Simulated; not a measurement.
# How long does PBE0 take for ZnO2?

ZnO2 has 3 atoms, and is taken here as neutral and with spin multiplicity 3, which need not be its ground state. A run at the PBE0-D4/def2-TZVPD level (131 basis functions) took 8.5 s, on 4 threads of an Arm Neoverse V2. Every run below took under a minute.

Neighbour distances: Zn–O 1.74 Å. Single points, computed with an electronic-structure code. Settings: def2-TZVPD (131 functions); unrestricted; no search from other starts. Hardware for each run: 4 threads of an Arm Neoverse V2.

| Method | Energy (hartree) | Wall time | Notes |
| --- | --- | --- | --- |
| PBE-D4 | −1929.35833 | 2.9 s | started from an earlier run |
| r²SCAN-D4 | −1929.69110 | 15 s | started from an earlier run |
| PBE0-D4 | −1929.36115 | 8.5 s |  |

No ratio to PBE-D4 is drawn for r²SCAN-D4 or PBE0-D4, because of different settings or a start from an earlier run.

The PBE0-D4 run was launched with `dft run in.yaml --threads 4 --pin off --events-out ev --progress --plain --max-ram 3916MiB`.

Each time is the wall time of a single run on a shared host, where other jobs can slow it. The times of the program are those of a development build of December 2026. Results belong to these settings; their convergence is not shown here.
